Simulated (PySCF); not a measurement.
# Timings for C3H12FPSi3: ωB97X-D and PBE0

C3H12FPSi3 (SMILES C=CC[SiH2]P([SiH3])[SiH2]F) has 20 atoms, and is taken here as neutral and with spin multiplicity 1. A run at the PBE0/def2-SVP level (188 basis functions) finished in 32 s in PySCF, on 1 thread of an Intel Xeon Platinum 8488C (Sapphire Rapids). Every run below took under five minutes.

Neighbour distances include: Si–P 2.22 to 2.23 Å, Si–F 1.62 Å, Si–C 1.91 Å, C–C 1.32 to 1.49 Å. NMR calculation with field gradients and fields on a grid, run with PySCF 2.14.0 (with in-house routines). Settings: pcSseg-1 (224 functions); density fitting; continuum solvent, acetonitrile. ωB97X-D took 2.0 min on 1 thread of an Intel Xeon Platinum 8488C (Sapphire Rapids). Result: mean C shielding 88.9 ppm, mean H shielding 27.31 ppm, HOMO–LUMO gap 10.28 eV.

The geometry is the same as above. Single point, run with PySCF 2.14.0 (with in-house routines). Settings: def2-SVP (188 functions); density fitting; continuum solvent, acetonitrile. PBE0 took 32 s on 1 thread of an Intel Xeon Platinum 8488C (Sapphire Rapids). Result: energy −1429.98661 hartree, HOMO–LUMO gap 6.80 eV, dipole 0.89 D.

Times are wall-clock times, each measured once on a host shared with other jobs, which makes it rough. Results belong to these settings; their convergence is not shown here.
